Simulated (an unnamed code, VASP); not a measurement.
# MoSe at 6 levels of theory: results, times and hardware

The system is a crystal of composition MoSe. A run at the HSE06 level (2 atoms, 6×6×6 k mesh) took 83 s in the unnamed code, on 1 thread of a virtual AMD Turin (Zen 5).

Cell: 2 atoms, space group Fm-3m, edges of 3.641 Å, angles of 60°, 17.07 Å³ per atom. Single points with forces and stress, run with the unnamed code.

| Method | Basis | k mesh | Gap (eV) | Pressure (GPa) | Net moment (μB) | Wall time | Hardware | Notes |
| --- | --- | --- | --- | --- | --- | --- | --- | --- |
| PBE | PAW, 420 eV | 14×14×14 | none | 6.3 | – | 2.5 s | 1 thread, Intel Xeon 6975P-C (Granite Rapids) | no spin polarisation |
| PBEsol | PAW, 420 eV | 14×14×14 | none | 0.0 | – | 8.5 s | 1 thread, Intel Xeon at 2.5 GHz (Skylake/Cascade Lake) | no spin polarisation; also fields on a grid |
| r²SCAN | PAW, 500 eV | 14×14×14 | none | 4.9 | – | 6.7 s | 1 thread, virtual AMD Turin (Zen 5) | no spin polarisation |
| HSE06 | PAW, 420 eV | 6×6×6 | none | 15.6 | 2.65 | 83 s | 1 thread, virtual AMD Turin (Zen 5) | spin-polarised; also populations |

No ratio to PBE is drawn for r²SCAN or HSE06, since the runs differ in hardware and settings.

Starting cell: 2 atoms, space group Fm-3m, edges of 3.605 Å, angles of 60°, 16.56 Å³ per atom. Relaxations of cell and atoms, run with VASP 6.6.1.

| Method | Basis | k mesh | Relaxed volume (Å³/atom) | Gap (eV) | Net moment (μB) | Notes |
| --- | --- | --- | --- | --- | --- | --- |
| PBEsol | PAW (Mo_sv, Se), 600 eV | 14×14×14 | 17.11 | none | – | no spin polarisation |
| r²SCAN+U | PAW (Mo_sv, Se), 550 eV | 6×6×6 | 22.84 | none | 4.00 | U = 4.38 eV on Mo; spin-polarised; also populations |

r²SCAN+U includes a first relaxation with PBE.

Starting cell: 2 atoms, space group Fm-3m, edges of 4.091 Å, angles of 60°, 24.21 Å³ per atom. Relaxations of cell and atoms, computed with the unnamed code. Further output: fields on a grid. Settings: plane waves to 420 eV with PAW; a 4×4×4 k mesh; no spin polarisation.

| Method | Relaxed volume (Å³/atom) | Gap (eV) | Wall time | Hardware |
| --- | --- | --- | --- | --- |
| B3LYP | 18.13 | none | 86 s | 2 threads, Intel Xeon Platinum 8259CL (Cascade Lake) |
| HSE06 | 17.06 | none | 2.3 min | 1 × NVIDIA H100 + 2 threads, AMD EPYC 7R13 (Zen 3) |

No ratio is drawn from the two times, since the runs differ in hardware.

The HSE06 (single point) run was launched with `dft run input.yaml --threads 1 --pin off --max-ram 2560MiB --backend cpu --events-out ev --progress --plain --runs-dir out`.

Times are wall-clock times, each measured once on a shared host, where other jobs can slow it. Other jobs may have used the GPU too. The unnamed code was a development build of December 2026, and later builds may differ in speed. The 4×4×4 mesh is coarse, and a denser one would cost more. Some runs may not have reached the lowest state. The results hold for the settings shown, and need not be converged.
